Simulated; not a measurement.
# The cost of calculations on SnO2

The system is a crystal of composition SnO2. A run at the HSE06 level (12 atoms, 6×6×6 k mesh) finished in 5.5 min, on one NVIDIA H100 GPU and 2 threads of an AMD EPYC 7R13 (Zen 3). Every run below took under ten minutes.

Cell: 12 atoms, space group I4/m, edges of 7.701 Å, angles of 92.5°, 92.5° and 156.1°, 15.09 Å³ per atom. Single points with forces, stress and bands on a path, computed with an electronic-structure code. Settings: no spin polarisation. Each run used one NVIDIA H100 GPU and 2 threads of an AMD EPYC 7R13 (Zen 3).
- PBE (plane waves to 420 eV with PAW; 8×8×8 mesh): 24 s; gap 2.04 eV, pressure 6.1 GPa, largest force 0.508 eV/Å
- r²SCAN (plane waves to 500 eV with PAW; 8×8×8 mesh): 26 s; gap 2.62 eV, pressure 0.0 GPa, largest force 0.002 eV/Å
- HSE06 (plane waves to 420 eV with PAW; 6×6×6 mesh): 5.5 min; gap 3.67 eV, pressure −1.4 GPa, largest force 0.215 eV/Å
- PBE0 (plane waves to 420 eV with PAW; 6×6×6 mesh): 4.8 min; gap 4.39 eV, pressure −1.4 GPa, largest force 0.220 eV/Å

No ratio to PBE is drawn for r²SCAN, HSE06 or PBE0, since the runs differ in settings.

Starting cell: 12 atoms, space group I4/m, edges of 7.769 Å, angles of 92.5°, 92.5° and 156°, 15.55 Å³ per atom. Relaxations of cell and atoms, computed with an electronic-structure code. Settings: no spin polarisation.
- PBE (plane waves to 520 eV with PAW (an earlier set); 10×10×10 mesh): 4.7 min on 4 threads of an Arm Neoverse V2; relaxed volume 15.71 Å³/atom, gap 1.72 eV
- r²SCAN (plane waves to 500 eV with PAW; 6×6×6 mesh): 85 s on 2 threads of an Intel Xeon Platinum 8488C (Sapphire Rapids); relaxed volume 15.07 Å³/atom, gap 2.62 eV

No ratio is drawn from the two times, since the runs differ in hardware and settings.

The r²SCAN (relaxation) run was launched with `dft run input.yaml --threads 2 --pin off --max-ram 5120MiB --backend cpu --events-out ev --progress --plain --runs-dir out`.

Each time is the wall time of a single run on a host shared with other jobs, which makes it rough. Other jobs may have used the GPU too. The program was a development build of December 2026, and later builds may differ in speed. Gaps are read on the k mesh, which can miss the band edges. Results belong to these settings; their convergence is not shown here.
